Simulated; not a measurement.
What PBE and CCSD(T) cost for Cu2H2

Cu2H2 has 4 atoms, and is taken here with a charge of +1 and with spin multiplicity 2. A run at the CCSD(T)/def2-TZVPP level (156 basis functions) needed 72 s, on 2 threads of an Arm Neoverse V2, building on an earlier run. Every run below took under five minutes.

Neighbour distances: Cu–Cu 2.30 Å, Cu–H 1.66 Å. Single points, run with an electronic-structure code. Settings: unrestricted; no search from other starts. Hardware for each run: 2 threads of an Arm Neoverse V2.

Method      Basis                       Energy (hartree)  Correlation energy (hartree)  Wall time  Notes
LDA         def2-TZVP (102 functions)   −3276.39216       –                             0.95 s     started from an earlier run
PBE-D4      def2-TZVP (102 functions)   −3281.45276       –                             1.9 s      started from an earlier run
r²SCAN-D4   def2-TZVP (102 functions)   −3281.91510       –                             5.5 s      started from an earlier run; also forces
HF          6-31G (58 functions)        −3278.15295       –                             0.80 s
B3LYP-D4    def2-TZVP (102 functions)   −3282.03955       –                             2.6 s      started from an earlier run
HSE06-D4    def2-TZVP (102 functions)   −3281.44046       –                             2.7 s      started from an earlier run
r²SCAN0-D4  def2-TZVP (102 functions)   −3281.80540       –                             5.5 s      started from an earlier run
B2GP-PLYP   def2-mTZVPP (76 functions)  −3281.16403       –                             7.0 s      10 frozen orbitals; also forces
MP2         def2-TZVP (102 functions)   −3279.60670       −0.87784                      1.5 s      18 frozen orbitals; started from an earlier run
RPA@PBE     def2-TZVP (102 functions)   −3279.73770       −1.08898                      2.6 s      18 frozen orbitals; started from an earlier run
CCSD(T)     def2-TZVPP (156 functions)  −3279.68492       −0.95327                      72 s       18 frozen orbitals; started from an earlier run

No ratio to PBE-D4/def2-TZVP is drawn for the higher levels, because of different settings or a start from an earlier run.

The CCSD(T)/def2-TZVPP run was launched with:
    dft run in.yaml --threads 2 --pin off --events-out ev --progress --plain --max-ram 4352MiB

Times are wall-clock times, each measured once on a shared host, where other jobs can slow it. The times of the program are those of a development build of December 2026. The results hold for the settings shown, and need not be converged.
